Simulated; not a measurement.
# C4H4PdS4 at 3 levels of theory: results, times and hardware

C4H4PdS4 has 13 atoms, and is taken here with a charge of +1 and with spin multiplicity 2. A run at the PBE0-D4/def2-TZVP level (336 basis functions) needed 66 s, on 4 threads of an Intel Xeon at 2.5 GHz.

Neighbour distances: Pd–S 2.28 Å, C–S 1.70 Å, C–C 1.38 Å, C–H 1.10 Å. Single points, computed with an electronic-structure code. Settings: def2-TZVP (336 functions); unrestricted; no search from other starts; core potential. Each one ran with 4 threads of an Intel Xeon at 2.5 GHz.

| Method | Energy (hartree) | Wall time | Notes |
| --- | --- | --- | --- |
| PBE-D4 | −1874.62281 | 21 s | started from an earlier run |
| r²SCAN-D4 | −1875.30198 | 52 s | started from an earlier run |
| PBE0-D4 | −1874.68578 | 66 s |  |

No ratio to PBE-D4 is drawn for r²SCAN-D4 or PBE0-D4, because of different settings or a start from an earlier run.

The PBE0-D4 run was launched with `dft run in.yaml --threads 4 --pin off --events-out ev --progress --plain --max-ram 4787MiB`.

Times are wall-clock times, each measured once on a shared host, where other jobs can slow it. The program was a development build of December 2026, and later builds may differ in speed. The results hold for the settings shown, and need not be converged.
